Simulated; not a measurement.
# Timings for C7H20InN: PBE, PBE0 and more

C7H20InN has 29 atoms, and is taken here with a charge of −1 and with spin multiplicity 2. A run at the PBE0-D4/def2-TZVP level (418 basis functions) finished in 99 s, on 4 threads of an Arm Neoverse V1.

Neighbour distances include: In–N 2.41 Å, In–C 2.21 Å, C–N 1.47 Å, C–C 1.53 Å. Single points, computed with an electronic-structure code. Settings: def2-TZVP (418 functions); unrestricted; no search from other starts; core potential. Hardware for each run: 4 threads of an Arm Neoverse V1.

| Method | Energy (hartree) | Wall time | Notes |
| --- | --- | --- | --- |
| PBE-D4 | −523.29262 | 24 s | started from an earlier run |
| B97M-V | −523.73880 | 90 s | started from an earlier run |
| PBE0-D4 | −523.34162 | 99 s |  |

No ratio to PBE-D4 is drawn for B97M-V or PBE0-D4, because of different settings or a start from an earlier run. The highest filled level lies above zero in at least one run, where the extra charge is then held only by the finite basis.

The PBE0-D4 run was launched with `dft run in.yaml --threads 4 --pin off --events-out ev --progress --plain --max-ram 6963MiB`.

Times are wall-clock times, each measured once on a shared host, where other jobs can slow it. The program was a development build of December 2026, and later builds may differ in speed. Results belong to these settings; their convergence is not shown here.
